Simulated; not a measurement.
# C2H7ISn: results and run times by method

C2H7ISn has 11 atoms, and is taken here as neutral and with spin multiplicity 3, which need not be its ground state. A run at the PBE0-D4/def2-TZVP level (204 basis functions) took 92 s, on 4 threads of an Intel Xeon at 2.5 GHz.

Neighbour distances: Sn–I 2.73 Å, Sn–C 2.15 Å, Sn–H 1.72 Å, C–H 1.10 Å. Single points, run with an electronic-structure code. Settings: def2-TZVP (204 functions); unrestricted; no search from other starts; core potential. Hardware for each run: 4 threads of an Intel Xeon at 2.5 GHz.

| Method | Energy (hartree) | Wall time | Notes |
| --- | --- | --- | --- |
| PBE-D4 | −592.21414 | 26 s | started from an earlier run |
| r²SCAN-D4 | −592.48423 | 36 s | started from an earlier run |
| PBE0-D4 | −592.25880 | 92 s |  |

No ratio to PBE-D4 is drawn for r²SCAN-D4 or PBE0-D4, because of different settings or a start from an earlier run.

The PBE0-D4 run was launched with `dft run in.yaml --threads 4 --pin off --events-out ev --progress --plain --max-ram 4787MiB`.

Times are wall-clock times, each measured once on a host shared with other jobs, which makes it rough. The program was a development build of December 2026, and later builds may differ in speed. The results hold for the settings shown, and need not be converged.
